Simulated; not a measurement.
How long does r²SCAN take for C2H4F2Sn?

C2H4F2Sn (SMILES C[CH]=[Sn]([F])[F]) has 9 atoms, and is taken here as neutral and with spin multiplicity 1. A run at the r²SCAN-D4/def2-SVP level (102 basis functions) took 1.7 s, on 2 threads of an Arm Neoverse V1. Every run below took under ten seconds.

Neighbour distances: Sn–F 2.10 to 2.13 Å, Sn–C 2.50 Å, C–C 1.46 Å, C–H 1.09 to 1.11 Å. Single points, computed with an electronic-structure code. Hardware for each run: 2 threads of an Arm Neoverse V1.

Method     Basis                     Energy (hartree)  Wall time  Notes
r²SCAN-D4  def2-SVP (102 functions)  −492.26188        1.7 s      no search from other starts; core potential
HF         STO-3G (51 functions)     −6236.28531       0.54 s

No cost ratio is given, since the runs differ in settings.

The r²SCAN-D4/def2-SVP run was launched with:
    dft run input.yaml --threads 2 --pin off --max-ram 4350MiB --events-out events.jsonl --progress --plain --runs-dir runs

Each time is the wall time of a single run on a shared host, where other jobs can slow it. The times of the program are those of a development build of December 2026. Unless noted, its times include a search for a lower state from other starts. Results belong to these settings; their convergence is not shown here.
